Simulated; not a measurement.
# Timings for Zn12Ga12N12O12: r²SCAN and HSE06

The system is an interface cell of composition Zn12Ga12N12O12. A run at the HSE06 level (48 atoms, 3×4×1 k mesh) finished in 78 s, on one NVIDIA H100 GPU and 4 threads of an AMD EPYC 7R13 (Zen 3).

Cell: 48 atoms, edges of 5.186, 3.183 and 33.523 Å, angles of 90°. Single points with forces, populations and analysis of states, run with an electronic-structure code. Settings: a 3×4×1 k mesh; no spin polarisation. Hardware for each run: one NVIDIA H100 GPU and 4 threads of an AMD EPYC 7R13 (Zen 3).

| Method | Basis | Gap (eV) | Largest force (eV/Å) | Wall time |
| --- | --- | --- | --- | --- |
| r²SCAN | PAW, 500 eV | 1.15 | 0.110 | 9.2 s |
| HSE06 | PAW, 420 eV | 1.99 | 0.167 | 78 s |

No ratio is drawn from the two times, since the runs differ in settings.

The HSE06 run was launched with `dft run in.yaml --threads 4 --pin off --max-ram 61750MiB --runs-dir r --events-out ev --progress --plain --backend cuda --devices 0, --max-vram 37GiB`.

Each time is the wall time of a single run on a host shared with other jobs, which makes it rough. Other jobs may have used the GPU too. The program was a development build of December 2026, and later builds may differ in speed. Gaps lie between the cell's highest filled and lowest empty level on the k mesh. The results hold for the settings shown, and need not be converged.
